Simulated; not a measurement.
How long does HSE06 take for Sc2Si16N24?

The system is a supercell of composition Sc2Si16N24 with a charge of −1 per cell. A run at the HSE06 level (42 atoms, 1×1×1 shifted k mesh) took 90 s, on 7 threads of an Arm Neoverse V2. Every run below took under five minutes.

Starting cell: 42 atoms, edges of 7.625, 7.625 and 8.731 Å, angles of 90°, 90° and 120°, 10.47 Å³ per atom. Relaxation of the atoms, run with an electronic-structure code. Further output: populations. Settings: plane waves to 420 eV with PAW; a 1×1×1 shifted k mesh; spin-polarised; symmetry off. PBEsol took 50 s on 7 threads of an Arm Neoverse V2. Result: gap 0.21 eV, net moment 1.00 μB.

Cell: 42 atoms, edges of 7.625, 7.625 and 8.731 Å, angles of 90°, 90° and 120°, 10.47 Å³ per atom. Its atoms' positions may differ from those above. Single point with forces, populations and analysis of states, run with an electronic-structure code. Settings: plane waves to 420 eV with PAW; a 1×1×1 shifted k mesh; spin-polarised; symmetry off. HSE06 took 90 s on 7 threads of an Arm Neoverse V2. Result: gap 0.99 eV, largest force 0.782 eV/Å, net moment 1.00 μB.

At one k point in this cell, the results of HSE06 may be off. The forces show that the atoms are well away from equilibrium.

The HSE06 run was launched with:
    dft run in.yaml --threads 7 --pin off --max-ram 13300MiB --runs-dir r --events-out ev --progress --plain

Times are wall-clock times, each measured once on a shared host, where other jobs can slow it. The times of the program are those of a development build of December 2026. With spin, its times can include a search for a lower state. Gaps lie between the cell's highest filled and lowest empty level on the k mesh. The 1×1×1 mesh is coarse, and a denser one would cost more. The results hold for the settings shown, and need not be converged.
